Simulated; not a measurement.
# The cost of calculations on CH5GeSi

CH5GeSi (SMILES [SiH][CH2][GeH2]) has 8 atoms, and is taken here as neutral and with spin multiplicity 2. A run at the r²SCAN-D4/def2-SVP level (89 basis functions) took 3.0 s, on 2 threads of an Arm Neoverse V1. Every run below took under ten seconds.

Neighbour distances include: Ge–C 2.05 Å, Si–C 1.87 Å, Ge–H 1.59 to 1.60 Å, Si–H 1.49 Å. Single points, run with an electronic-structure code. Settings: unrestricted. Hardware for each run: 2 threads of an Arm Neoverse V1.
- r²SCAN-D4 (def2-SVP, 89 functions; no search from other starts): 3.0 s; energy −2407.06032 hartree
- HF (STO-3G, 37 functions): 0.42 s; energy −2377.54423 hartree

No cost ratio is given, since the runs differ in settings. ⟨S²⟩ of the unrestricted determinant reaches 1.01, against 0.75 for a pure spin state.

The r²SCAN-D4/def2-SVP run was launched with `dft run input.yaml --threads 2 --pin off --max-ram 4350MiB --events-out events.jsonl --progress --plain --runs-dir runs`.

Times are wall-clock times, each measured once on a shared host, where other jobs can slow it. The times of the program are those of a development build of December 2026. Unless noted, its times include a search for a lower state from other starts. Results belong to these settings; their convergence is not shown here.
